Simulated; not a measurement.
# C4H8BrF: results and run times by method

C4H8BrF (SMILES CCC(F)CBr) has 14 atoms, and is taken here as neutral and with spin multiplicity 1. A run at the CCSD(T)/def2-SVP level (142 basis functions) needed 28 s, on 4 threads of an Arm Neoverse V2.

Neighbour distances: C–Br 1.96 Å, C–F 1.40 Å, C–C 1.52 to 1.53 Å, C–H 1.10 Å. Single points, computed with an electronic-structure code. Hardware for each run: 4 threads of an Arm Neoverse V2.
- MP2 (def2-TZVPP, 315 functions; 14 frozen orbitals): 6.9 s; energy −2829.31172 hartree, correlation energy −1.22151 hartree
- CCSD(T) (def2-SVP, 142 functions; 14 frozen orbitals): 28 s; energy −2828.54553 hartree, correlation energy −1.06786 hartree

No cost ratio is given, since the runs differ in settings.

Another geometry was used too. Neighbour distances: C–Br 1.95 Å, C–F 1.38 Å, C–C 1.52 to 1.53 Å, C–H 1.09 to 1.10 Å. Single point, computed with an electronic-structure code. Settings: def2-SVP (142 functions); no search from other starts. r²SCAN-D4 took 1.6 s on 4 threads of an Arm Neoverse V2. Result: energy −2830.58764 hartree.

The CCSD(T)/def2-SVP run was launched with `dft run input.yaml --threads 4 --pin off --max-ram 7830MiB --events-out events.jsonl --progress --plain --runs-dir runs`.

Times are wall-clock times, each measured once on a host shared with other jobs, which makes it rough. The times of the program are those of a development build of December 2026. Unless noted, its times include a search for a lower state from other starts. The results hold for the settings shown, and need not be converged.
